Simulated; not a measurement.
# What PBE and RPA@PBE cost for C10H14CoF2O4

C10H14CoF2O4 has 31 atoms, and is taken here with a charge of −1 and with spin multiplicity 1. A run at the RPA@PBE/def2-TZVP level (625 basis functions) took 13 s, on one NVIDIA H100 GPU and 2 threads of an AMD EPYC 7R13 (Zen 3), building on an earlier run. Every run below took under a minute.

Neighbour distances include: Co–F 1.82 Å, Co–O 1.90 Å, C–O 1.26 Å, C–C 1.41 to 1.51 Å. Single points, computed with an electronic-structure code. Settings: no search from other starts. Each run used one NVIDIA H100 GPU and 2 threads of an AMD EPYC 7R13 (Zen 3).

| Method | Basis | Energy (hartree) | Correlation energy (hartree) | HOMO–LUMO gap (eV) | Wall time | Notes |
| --- | --- | --- | --- | --- | --- | --- |
| PBE-D4 | def2-TZVP (625 functions) | −2272.22816 | – | 1.40 | 9.0 s | density fitting; started from an earlier run; also forces |
| r²SCAN-D4 | def2-TZVP (625 functions) | −2272.99066 | – | 2.19 | 12 s | density fitting; started from an earlier run |
| HF | STO-3G (112 functions) | −2239.93276 | – | 11.87 | 5.0 s |  |
| PBE0-D4 | def2-TZVP (625 functions) | −2272.21591 | – | 4.98 | 6.0 s | density fitting; started from an earlier run |
| MP2 | def2-TZVP (625 functions) | −2270.58703 | −3.58587 | – | 12 s | 21 frozen orbitals; started from an earlier run |
| RPA@PBE | def2-TZVP (625 functions) | −2272.31357 | −5.70521 | – | 13 s | 21 frozen orbitals; started from an earlier run |

No ratio to PBE-D4/def2-TZVP is drawn for the higher levels, since the runs differ in settings.

The RPA@PBE/def2-TZVP run was launched with `dft run in.yaml --threads 2 --pin off --events-out ev --progress --plain --max-ram 32768MiB --backend cuda --devices 0, --max-vram 18GiB`.

Each time is the wall time of a single run on a host shared with other jobs, which makes it rough. Other jobs may have used the GPU too. The times of the program are those of a development build of December 2026. The results hold for the settings shown, and need not be converged.
